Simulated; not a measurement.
# Timings for CH4AlS: r²SCAN and PBE0

CH4AlS (SMILES [CH3][AlH][S-]) has 7 atoms, and is taken here with a charge of −1 and with spin multiplicity 3, which need not be its ground state. A run at the PBE0/def2-TZVPD level (162 basis functions) finished in 30 s, on 2 threads of an Arm Neoverse V1. Every run below took under a minute.

Neighbour distances: Al–S 2.10 Å, Al–C 2.00 Å, Al–H 1.63 Å, C–H 1.10 to 1.11 Å. Single point, computed with an electronic-structure code. Settings: def2-TZVPD (162 functions); unrestricted. PBE0 took 30 s on 2 threads of an Arm Neoverse V1. Result: energy −680.83916 hartree.

Another geometry was used too. Neighbour distances: Al–S 2.09 Å, Al–C 2.05 Å, Al–H 1.60 Å, C–H 1.10 Å. Single point, run with an electronic-structure code. Settings: def2-SVPD (103 functions); unrestricted; no search from other starts. r²SCAN-D4 took 4.2 s on 2 threads of an Arm Neoverse V1. Result: energy −680.80690 hartree.

The PBE0/def2-TZVPD run was launched with `dft run input.yaml --threads 2 --pin off --max-ram 4350MiB --events-out events.jsonl --progress --plain --runs-dir runs`.

Each time is the wall time of a single run on a shared host, where other jobs can slow it. The program was a development build of December 2026, and later builds may differ in speed. Unless noted, its times include a search for a lower state from other starts. The results hold for the settings shown, and need not be converged.
